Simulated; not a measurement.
# BeHgO2 at 3 levels of theory: results, times and hardware

The system is a crystal of composition BeHgO2. A run at the HSE06 level (4 atoms, 4×4×4 k mesh) finished in 20 s, on 4 threads of an Arm Neoverse N1.

Cell: 4 atoms, space group R3m, edges of 5.914 Å, angles of 29.6°, 11.15 Å³ per atom. Single points with forces and stress, computed with an electronic-structure code. Settings: no spin polarisation.
- PBE (plane waves to 420 eV with PAW; 10×10×10 mesh; also bands on a path): 6.3 s on 2 threads of an Arm Neoverse V1; gap 0.02 eV, pressure 4.7 GPa, largest force 0.222 eV/Å
- r²SCAN (plane waves to 500 eV with PAW; 8×8×8 mesh): 7.8 s on 2 threads of an Arm Neoverse V1; gap 0.26 eV, pressure 0.0 GPa, largest force 0.003 eV/Å
- HSE06 (plane waves to 420 eV with PAW; 4×4×4 mesh): 20 s on 4 threads of an Arm Neoverse N1; gap 1.17 eV, pressure −1.4 GPa, largest force 0.356 eV/Å

No ratio to PBE is drawn for r²SCAN or HSE06, since the runs differ in hardware or settings.

The HSE06 run was launched with `dft run input.yaml --threads 4 --pin off --max-ram 3686MiB --backend cpu --events-out ev --progress --plain --runs-dir out`.

Each time is the wall time of a single run on a host shared with other jobs, which makes it rough. The times of the program are those of a development build of December 2026. Gaps are read on the k mesh, which can miss the band edges. Results belong to these settings; their convergence is not shown here.
